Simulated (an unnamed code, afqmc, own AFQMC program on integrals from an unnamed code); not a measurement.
# What PBE and CCSDT(Q) cost for CrO

CrO has 2 atoms, and is taken here with a charge of +1 and with spin multiplicity 2. A run at the CCSDT(Q)/def2-TZVP level (76 basis functions) finished in 17 s in the unnamed code, on one NVIDIA H100 GPU and 1 thread of an AMD EPYC 7R13 (Zen 3).

Neighbour distances: Cr–O 1.54 Å. Single points, computed with the unnamed code. Settings: unrestricted.

| Method | Basis | Energy (hartree) | Correlation energy (hartree) | Wall time | Hardware | Notes |
| --- | --- | --- | --- | --- | --- | --- |
| BLYP | def2-SVP (45 functions) | −1119.19055 | – | 21 s | 1 thread, AMD EPYC 7R13 (Zen 3) |  |
| PBE | def2-SVP (45 functions) | −1118.84269 | – | 26 s | 1 thread, AMD EPYC 7R13 (Zen 3) |  |
| r²SCAN | def2-SVP (45 functions) | −1119.07555 | – | 27 s | 1 thread, AMD EPYC 7R13 (Zen 3) |  |
| HF | def2-SVP (45 functions) | −1117.58843 | – | 11 s | 1 thread, AMD EPYC 7R13 (Zen 3) |  |
| B3LYP | def2-SVP (45 functions) | −1119.14326 | – | 16 s | 1 thread, AMD EPYC 7R13 (Zen 3) |  |
| PBE0 | def2-SVP (45 functions) | −1118.82545 | – | 14 s | 1 thread, AMD EPYC 7R13 (Zen 3) |  |
| ωB97M-V | def2-SVP (45 functions) | −1119.02810 | – | 40 s | 1 thread, AMD EPYC 7R13 (Zen 3) |  |
| B2PLYP | def2-SVP (45 functions) | −1118.78734 | – | 50 s | 1 thread, AMD EPYC 7R13 (Zen 3) | 10 frozen orbitals |
| RPA@PBE | def2-SVP (45 functions) | −1118.04386 | −0.56390 | 27 s | 1 thread, AMD EPYC 7R13 (Zen 3) | 10 frozen orbitals |
| RPA@PBE | def2-TZVPP (95 functions) | −1118.41375 | −0.71044 | 88 s | 1 × NVIDIA H100 + 2 threads, AMD EPYC 7R13 (Zen 3) | 10 frozen orbitals |

No ratio to PBE/def2-SVP is drawn for the higher levels, because of different hardware or settings or searches for a lower state. ⟨S²⟩ of the unrestricted determinant reaches 2.53, against 0.75 for a pure spin state.

Another geometry was used too. Neighbour distances: Cr–O 1.51 Å. Single point, computed with afqmc (an in-house AFQMC program). Settings: def2-TZVPP (95 functions); restricted open-shell; 11 correlated electrons; integrals made beforehand. AFQMC/HF (phaseless, with the HF trial state; statistical error 2.35 millihartree) result: energy −1118.23401 hartree.

Another geometry was used too. Neighbour distances: Cr–O 1.35 Å. The geometry need not be a minimum. Single points, run with the unnamed code. Settings: def2-TZVP (76 functions).

| Method | Energy (hartree) | Correlation energy (hartree) | Wall time | Hardware | Notes |
| --- | --- | --- | --- | --- | --- |
| PBE | −1119.03676 | – | 17 s | 1 thread, AMD EPYC 7R13 (Zen 3) | unrestricted |
| CCSDT(Q) | −1118.17869 | −0.44211 | 17 s | 1 × NVIDIA H100 + 1 thread, AMD EPYC 7R13 (Zen 3) | 10 frozen orbitals; restricted open-shell |

No ratio is drawn from the two times, since the runs differ in hardware and settings. ⟨S²⟩ of the unrestricted determinant reaches 1.29, against 0.75 for a pure spin state.

The CCSDT(Q)/def2-TZVP run was launched with `dft run in.yaml --threads 1 --pin off --events-out ev --progress --plain --max-ram 24576MiB --backend cuda --devices 0, --max-vram 18GiB`.

Each time is the wall time of a single run on a shared host, where other jobs can slow it. Other jobs may have used the GPU too. The times of the unnamed code are those of a development build of December 2026. Unless noted, its times include a search for a lower state from other starts. The results hold for the settings shown, and need not be converged.
